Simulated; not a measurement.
# Timings for AsBr: PBE, CCSD(T) and more

AsBr has 2 atoms, and is taken here with a charge of +1 and with spin multiplicity 4, which need not be its ground state. A run at the CCSD(T)/def2-QZVPP level (178 basis functions) needed 2.7 min, on 1 thread of an Arm Neoverse V2.

Neighbour distances: As–Br 2.30 Å. Single points, computed with an electronic-structure code. Settings: def2-QZVPP (178 functions). Hardware for each run: 1 thread of an Arm Neoverse V2.

| Method | Energy (hartree) | Correlation energy (hartree) | Wall time | Notes |
| --- | --- | --- | --- | --- |
| BLYP | −4809.79603 | – | 19 s | unrestricted |
| PBE | −4808.99097 | – | 20 s | unrestricted |
| B97M-V | −4808.82352 | – | 65 s | unrestricted |
| r²SCAN | −4809.68016 | – | 45 s | unrestricted |
| HF | −4806.36323 | – | 43 s | unrestricted |
| B3LYP | −4809.77674 | – | 15 s | unrestricted |
| PBE0 | −4809.13941 | – | 14 s | unrestricted |
| ωB97M-V | −4809.43966 | – | 2.3 min | unrestricted |
| B2PLYP | −4808.88198 | – | 59 s | 28 frozen orbitals; unrestricted |
| CCSD(T) | −4806.63047 | −0.27812 | 2.7 min | 28 frozen orbitals; restricted open-shell |

No ratio to PBE is drawn for the higher levels, because of different settings or searches for a lower state.

The CCSD(T) run was launched with `dft run in.yaml --threads 1 --pin off --events-out ev --progress --plain --max-ram 2393MiB`.

Times are wall-clock times, each measured once on a host shared with other jobs, which makes it rough. The times of the program are those of a development build of December 2026. Unless noted, its times include a search for a lower state from other starts. Results belong to these settings; their convergence is not shown here.
